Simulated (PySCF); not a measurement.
CH7F2PSi2 at 4 levels of theory: results, times and hardware

CH7F2PSi2 (SMILES FC(F)[SiH2]P[SiH3]) has 13 atoms, and is taken here as neutral and with spin multiplicity 1. An NMR calculation at the B3LYP/pcSseg-1 level (158 basis functions) took 12 s in PySCF, on 1 thread of an Intel Xeon 6975P-C (Granite Rapids). Every run below took under a minute.

Neighbour distances include: Si–P 2.25 to 2.27 Å, Si–C 1.92 Å, C–F 1.36 Å, P–H 1.43 Å. NMR calculations, run with PySCF 2.14.0 (with in-house routines). Settings: pcSseg-1 (158 functions); density fitting.

Method  Mean C shielding (ppm)  Mean H shielding (ppm)  HOMO–LUMO gap (eV)  Wall time  Hardware
B97-D   52.4                    27.33                   5.56                16 s       1 thread, Intel Xeon 6975P-C (Granite Rapids)
PBE     49.7                    26.98                   5.45                17 s       1 thread, Intel Xeon 6975P-C (Granite Rapids)
B3LYP   51.9                    27.36                   6.99                12 s       1 thread, Intel Xeon 6975P-C (Granite Rapids)
PBE0    59.8                    27.17                   7.38                16 s       1 thread, Arm Neoverse V2

With matching settings and hardware, B3LYP took about 0.67 times as long as PBE. A ratio under one can come from fewer iterations or a quieter host. No ratio to PBE is drawn for PBE0, since the runs differ in hardware.

Times are wall-clock times, each measured once on a shared host, where other jobs can slow it. Results belong to these settings; their convergence is not shown here.
